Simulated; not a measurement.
# What HF and r²SCAN cost for CH5FSi3

CH5FSi3 (SMILES F[SiH2]C[Si]#[SiH]) has 10 atoms, and is taken here as neutral and with spin multiplicity 1. A run at the r²SCAN-D4/def2-SVP level (107 basis functions) took 2.6 s, on 2 threads of an Arm Neoverse V1. Every run below took under ten seconds.

Neighbour distances include: Si–Si 2.28 Å, Si–F 1.63 Å, Si–C 1.88 to 1.97 Å, Si–H 1.45 to 1.51 Å. Single points, computed with an electronic-structure code. Hardware for each run: 2 threads of an Arm Neoverse V1.

| Method | Basis | Energy (hartree) | Wall time | Notes |
| --- | --- | --- | --- | --- |
| r²SCAN-D4 | def2-SVP (107 functions) | −1008.84281 | 2.6 s | no search from other starts |
| HF | STO-3G (42 functions) | −995.05212 | 0.20 s |  |

No cost ratio is given, since the runs differ in settings.

The r²SCAN-D4/def2-SVP run was launched with `dft run input.yaml --threads 2 --pin off --max-ram 4350MiB --events-out events.jsonl --progress --plain --runs-dir runs`.

Times are wall-clock times, each measured once on a shared host, where other jobs can slow it. The program was a development build of December 2026, and later builds may differ in speed. Unless noted, its times include a search for a lower state from other starts. Results belong to these settings; their convergence is not shown here.
